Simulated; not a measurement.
# AlB2NH6: results and run times by method

AlB2NH6 has 10 atoms, and is taken here as neutral and with spin multiplicity 1. A run at the CCSD(T)/def2-TZVPP level (219 basis functions) took 57 s, on 2 threads of an Intel Xeon Platinum 8259CL (Cascade Lake).

Neighbour distances include: Al–B 2.11 to 2.14 Å, B–N 1.39 Å, Al–H 1.60 Å, N–H 1.01 Å. Single points, run with an electronic-structure code. Settings: def2-TZVPP (219 functions). Hardware for each run: 2 threads of an Intel Xeon Platinum 8259CL (Cascade Lake).

| Method | Energy (hartree) | Correlation energy (hartree) | HOMO–LUMO gap (eV) | Wall time | Notes |
| --- | --- | --- | --- | --- | --- |
| PBE-D4 | −350.20102 | – | – | 3.2 s |  |
| r²SCAN-D4 | −350.39820 | – | – | 5.5 s |  |
| B3LYP-D4 | −350.54925 | – | – | 5.5 s |  |
| PBE0-D4 | −350.24455 | – | 4.59 | 5.0 s |  |
| ωB97M-V | −350.41761 | – | – | 12 s |  |
| CCSD(T) | −349.80843 | −0.56072 | – | 57 s | 8 frozen orbitals |

With matching settings and hardware, r²SCAN-D4 took about 1.7 times as long as PBE-D4, ωB97M-V about 3.6 times and CCSD(T) about 18 times.

The CCSD(T) run was launched with `dft run in.yaml --threads 2 --pin off --events-out ev --progress --plain --max-ram 4352MiB`.

Times are wall-clock times, each measured once on a shared host, where other jobs can slow it. The times of the program are those of a development build of December 2026. Unless noted, its times include a search for a lower state from other starts. Results belong to these settings; their convergence is not shown here.
